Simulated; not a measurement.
# How long does CCSD(T) take for CH4AsB?

CH4AsB (SMILES B=C[AsH2]) has 7 atoms, and is taken here as neutral and with spin multiplicity 1. A run at the CCSD(T)/def2-TZVPP level (166 basis functions) needed 3.5 min, on 4 threads of an Arm Neoverse N1. Every run below took under five minutes.

Neighbour distances include: C–As 1.97 Å, B–C 1.35 Å, As–H 1.50 to 1.51 Å, C–H 1.05 Å. The geometry need not be a minimum. Single points with forces, run with an electronic-structure code. Settings: def2-TZVPP (166 functions). Each run used 4 threads of an Arm Neoverse N1.

| Method | Energy (hartree) | Correlation energy (hartree) | HOMO–LUMO gap (eV) | Dipole (D) | Wall time | Notes |
| --- | --- | --- | --- | --- | --- | --- |
| LDA | −2297.21200 | – | – | 0.44 | 1.4 s |  |
| PBE-D4 | −2300.74406 | – | – | 0.36 | 2.0 s |  |
| r²SCAN-D4 | −2301.12520 | – | – | 0.55 | 4.2 s |  |
| BHLYP-D4 | −2301.12857 | – | – | 0.75 | 3.2 s |  |
| PBE0-D4 | −2300.81951 | – | 5.11 | 0.60 | 3.0 s |  |
| ωB97M-V | −2301.01188 | – | – | 0.64 | 9.5 s |  |
| CCSD(T) | −2299.60369 | −0.58072 | – | – | 3.5 min | 11 frozen orbitals |

At the same numerical settings on the same kind of machine, r²SCAN-D4 took about 2.1 times as long as PBE-D4, ωB97M-V about 4.7 times and CCSD(T) about 100 times.

The CCSD(T) run was launched with `dft run in.yaml --threads 4 --pin off --events-out ev --progress --plain --max-ram 5222MiB`.

Times are wall-clock times, each measured once on a shared host, where other jobs can slow it. The program was a development build of December 2026, and later builds may differ in speed. Unless noted, its times include a search for a lower state from other starts. Results belong to these settings; their convergence is not shown here.
